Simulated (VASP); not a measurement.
# Rh2: results and run times by method

The system is a slab of composition Rh2. A run at the r²SCAN level (2 atoms, 12×9×1 k mesh) took 6.3 min in VASP, with 1 MPI rank on an Intel Xeon. Every run below took under ten minutes.

Cell: 2 atoms, edges of 2.659, 2.659 and 18.171 Å, angles of 90°, 90° and 109.5°. Single points with forces and stress, computed with VASP 6.6.1. Settings: plane waves to 520 eV with PAW (Rh_pv); a 13×13×1 k mesh; no spin polarisation. Hardware for each run: 1 MPI rank on an Intel Xeon 6975P-C (Granite Rapids).
- LDA: 70 s; no gap, largest force 0.685 eV/Å
- PBE: 73 s; no gap, largest force 0.005 eV/Å

Another structure of this composition: 2 atoms, edges of 2.688, 3.801 and 17.344 Å, angles of 90°. Single point with forces and stress, run with VASP 6.6.1. Settings: plane waves to 440 eV with PAW (Rh_pv); a 12×9×1 k mesh; no spin polarisation. r²SCAN took 6.3 min with 1 MPI rank on an Intel Xeon. Result: no gap, largest force 0.055 eV/Å.

The time of r²SCAN includes a first step with PBE, which took 2.0 min.

Each step of the r²SCAN run was launched with `mpirun -np 1 vasp_std > vasp.out`.

Each time is the wall time of a single run on a host shared with other jobs, which makes it rough. Results belong to these settings; their convergence is not shown here.
